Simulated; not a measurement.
# Timings for C4H6Na: HF and r²SCAN

C4H6Na has 11 atoms, and is taken here with a charge of +1 and with spin multiplicity 1. A run at the r²SCAN-D4/def2-SVP level (101 basis functions) finished in 5.1 s, on 2 threads of an Intel Xeon at 2.5 GHz (Skylake/Cascade Lake).

Neighbour distances: C–C 1.20 to 1.33 Å, C–H 1.06 to 1.08 Å. No bond of normal length joins C2H2, C2H4 and Na, which come within 3.17 Å. Single points, computed with an electronic-structure code. Each run used 2 threads of an Intel Xeon at 2.5 GHz (Skylake/Cascade Lake).
- r²SCAN-D4 (def2-SVP, 101 functions; no search from other starts): 5.1 s; energy −317.71965 hartree
- HF (STO-3G, 35 functions): 0.91 s; energy −312.73159 hartree

No ratio is drawn from the two times, since the runs differ in settings.

The r²SCAN-D4/def2-SVP run was launched with `dft run input.yaml --threads 2 --pin off --max-ram 4350MiB --events-out events.jsonl --progress --plain --runs-dir runs`.

Times are wall-clock times, each measured once on a host shared with other jobs, which makes it rough. The program was a development build of December 2026, and later builds may differ in speed. Unless noted, its times include a search for a lower state from other starts. Results belong to these settings; their convergence is not shown here.
